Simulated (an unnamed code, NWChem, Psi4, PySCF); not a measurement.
How long does CCSD(T) take for BrCl?

BrCl (SMILES ClBr) has 2 atoms, and is taken here as neutral and with spin multiplicity 3, which need not be its ground state. A run at the CCSD(T)/def2-TZVPPD level (108 basis functions) needed 44 s in the unnamed code, on 1 thread of an Arm Neoverse V1.

Neighbour distances: Br–Cl 2.14 Å. Single points, run with the unnamed code. Settings: unrestricted.

Method    Basis                        Energy (hartree)  Correlation energy (hartree)  Wall time  Hardware                                             Notes
BLYP      def2-TZVPPD (108 functions)  −3034.29032       –                             14 s       1 thread, Arm Neoverse V1
PBE       def2-TZVPPD (108 functions)  −3033.69158       –                             14 s       1 thread, Arm Neoverse V1
r²SCAN    def2-TZVPPD (108 functions)  −3034.21289       –                             27 s       1 thread, Arm Neoverse V1
HF        def2-TZVPPD (108 functions)  −3031.80953       –                             6.3 s      1 thread, Arm Neoverse V1
B3LYP     def2-TZVPPD (108 functions)  −3034.30099       –                             16 s       1 thread, Arm Neoverse V1
PBE0      def2-TZVPPD (108 functions)  −3033.80811       –                             11 s       1 thread, Arm Neoverse V1
ωB97M-V   def2-TZVPPD (108 functions)  −3034.08172       –                             79 s       1 thread, Arm Neoverse V1
PBE-QIDH  def2-TZVPPD (108 functions)  −3033.40623       –                             19 s       1 thread, Arm Neoverse V1                            14 frozen orbitals
MP2       def2-TZVPPD (108 functions)  −3032.26452       −0.45498                      7.2 s      1 thread, Arm Neoverse V1                            14 frozen orbitals
RPA@PBE   def2-TZVPPD (108 functions)  −3032.50675       −0.73037                      17 s       1 thread, Arm Neoverse V1                            14 frozen orbitals
CCSD(T)   def2-TZVPPD (108 functions)  −3032.30958       −0.50005                      44 s       1 thread, Arm Neoverse V1                            14 frozen orbitals
CCSDT     STO-3G (27 functions)        −2999.11563       −0.01372                      0.77 s     1 thread, Intel Xeon Platinum 8259CL (Cascade Lake)  14 frozen orbitals
CCSDT(Q)  STO-3G (27 functions)        −2999.11563       −0.01372                      0.82 s     1 thread, Intel Xeon Platinum 8259CL (Cascade Lake)  14 frozen orbitals
CCSDTQ    STO-3G (27 functions)        −2999.11563       −0.01372                      4.2 s      1 thread, Intel Xeon Platinum 8259CL (Cascade Lake)  14 frozen orbitals
full CI   STO-3G (27 functions)        −2999.10947       –                             0.45 s     1 thread, Arm Neoverse V1                            14 frozen orbitals; density fitting; also forces

No ratio to PBE/def2-TZVPPD is drawn for the higher levels, because of different hardware or settings or searches for a lower state. MP2/def2-TZVPPD gives 91 % of the correlation energy of CCSD(T)/def2-TZVPPD.

The geometry is the same as above. Single points, computed with Psi4 1.11. Settings: def2-TZVPPD (108 functions); unrestricted.

Method      Energy (hartree)  Correlation energy (hartree)  Dipole (D)  Notes
revPBE      −3033.96055       –                             0.40
r²SCAN      −3034.21300       –                             0.40        also forces
HF          −3031.80953       –                             1.54
PBE0        −3033.80811       –                             0.51
DSD-PBEP86  −3033.08945       –                             –           14 frozen orbitals; density fitting for correlation
MP2         −3032.26452       −0.45498                      –           14 frozen orbitals
MP3         −3032.28492       −0.47539                      –           14 frozen orbitals
CCSD        −3032.28948       −0.47995                      –           14 frozen orbitals

MP2 gives 95 % of the correlation energy of CCSD.

The geometry is the same as above. Single points, run with NWChem 7.3.0. Settings: def2-TZVPPD (108 functions); unrestricted.

Method  Energy (hartree)  Correlation energy (hartree)  Dipole (D)  Notes
PBE     −3033.69158       –                             –
r²SCAN  −3034.21289       –                             0.40
HF      −3031.80953       –                             1.54
B3LYP   −3034.30099       –                             0.45
B2PLYP  −3033.74073       –                             –           14 frozen orbitals
MP2     −3032.26452       −0.45498                      –           14 frozen orbitals

The geometry is the same as above. Single points, run with PySCF 2.14.0. Settings: unrestricted.

Method   Basis                        Energy (hartree)  Correlation energy (hartree)  Dipole (D)  Notes
PBE      def2-TZVPPD (108 functions)  −3033.69158       –                             0.39
r²SCAN   def2-TZVPPD (108 functions)  −3034.21289       –                             0.40
PBE0     def2-TZVPPD (108 functions)  −3033.80811       –                             0.51
B2PLYP   def2-TZVPPD (108 functions)  −3033.74073       –                             –           14 frozen orbitals
CCSD(T)  cc-pVDZ (45 functions)       −3032.04767       −0.28310                      –           14 frozen orbitals

The CCSD(T)/def2-TZVPPD run was launched with:
    dft run job.yaml --threads 1 --pin off --max-ram 3480MiB --events-out events.jsonl --progress --plain --runs-dir runs

Times are wall-clock times, each measured once on a shared host, where other jobs can slow it. The unnamed code was a development build of December 2026, and later builds may differ in speed. Unless noted, its times include a search for a lower state from other starts. The results hold for the settings shown, and need not be converged.
